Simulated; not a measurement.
# PtO: results and run times by method

PtO has 2 atoms, and is taken here with a charge of +1 and with spin multiplicity 4, which need not be its ground state. A run at the PBE0-D4/def2-SVP level (46 basis functions) needed 2.4 s, on 2 threads of an Intel Xeon at 2.5 GHz (Skylake/Cascade Lake). Every run below took under a minute.

Neighbour distances: Pt–O 1.72 Å. Single points, run with an electronic-structure code. Settings: unrestricted; core potential. Hardware for each run: 2 threads of an Intel Xeon at 2.5 GHz (Skylake/Cascade Lake).

| Method | Basis | Energy (hartree) | Wall time | Notes |
| --- | --- | --- | --- | --- |
| LDA | def2-TZVPP | −193.44145 | 5.2 s |  |
| PBE-D4 | def2-TZVPP | −194.13429 | 9.3 s |  |
| r²SCAN-D4 | def2-TZVPP | −194.17422 | 15 s |  |
| B3LYP-D4 | def2-TZVPP | −194.19481 | 3.2 s |  |
| PBE0-D4 | def2-SVP (46 functions) | −193.96056 | 2.4 s |  |
| ωB97M-V | def2-TZVPP | −194.03771 | 9.3 s |  |
| B2PLYP | def2-TZVPP | −193.96717 | 8.8 s | 1 frozen orbital |

No ratio to PBE-D4/def2-TZVPP is drawn for the higher levels, because of different settings or searches for a lower state.

The PBE0-D4/def2-SVP run was launched with `dft run input.yaml --threads 2 --pin off --max-ram 5120MiB --backend cpu --events-out ev --progress --plain --runs-dir out`.

Times are wall-clock times, each measured once on a shared host, where other jobs can slow it. The times of the program are those of a development build of December 2026. Unless noted, its times include a search for a lower state from other starts. The results hold for the settings shown, and need not be converged.
